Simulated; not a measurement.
# How long does CCSD(T) take for Ge2Si3H12?

Ge2Si3H12 has 17 atoms, and is taken here with a charge of +1 and with spin multiplicity 2. A run at the CCSD(T)/def2-TZVPP level (390 basis functions) finished in 99 s, on one NVIDIA H100 GPU and 4 threads of an AMD EPYC 7R13 (Zen 3). Every run below took under five minutes.

Neighbour distances: Ge–Si 2.38 Å, Si–Si 2.34 Å, Ge–H 1.54 Å, Si–H 1.49 Å. Single points, run with an electronic-structure code. Settings: unrestricted. Hardware for each run: one NVIDIA H100 GPU and 4 threads of an AMD EPYC 7R13 (Zen 3).

| Method | Basis | Energy (hartree) | Correlation energy (hartree) | Wall time | Notes |
| --- | --- | --- | --- | --- | --- |
| PBE-D4 | def2-TZVPP (390 functions) | −5028.30409 | – | 26 s |  |
| r²SCAN-D4 | def2-TZVPP (390 functions) | −5029.29279 | – | 28 s |  |
| B3LYP-D4 | def2-TZVPP (390 functions) | −5029.58050 | – | 31 s |  |
| PBE0-D4 | def2-TZVPP (390 functions) | −5028.50240 | – | 28 s |  |
| ωB97M-V | def2-TZVPP (390 functions) | −5029.03805 | – | 17 s |  |
| B2PLYP | def2-TZVPP (390 functions) | −5028.26224 | – | 14 s | 33 frozen orbitals |
| MP2 | def2-QZVPP (748 functions) | −5025.77247 | −1.43871 | 46 s | 33 frozen orbitals |
| CCSD(T) | def2-TZVPP (390 functions) | −5025.23223 | −1.00976 | 99 s | 33 frozen orbitals |

No ratio to PBE-D4/def2-TZVPP is drawn for the higher levels, because of different settings or searches for a lower state.

The CCSD(T)/def2-TZVPP run was launched with `dft run in.yaml --threads 4 --pin off --events-out ev --progress --plain --max-ram 66560MiB --backend cuda --devices 0, --max-vram 37GiB`.

Times are wall-clock times, each measured once on a host shared with other jobs, which makes it rough. Other jobs may have used the GPU too. The times of the program are those of a development build of December 2026. Unless noted, its times include a search for a lower state from other starts. The results hold for the settings shown, and need not be converged.
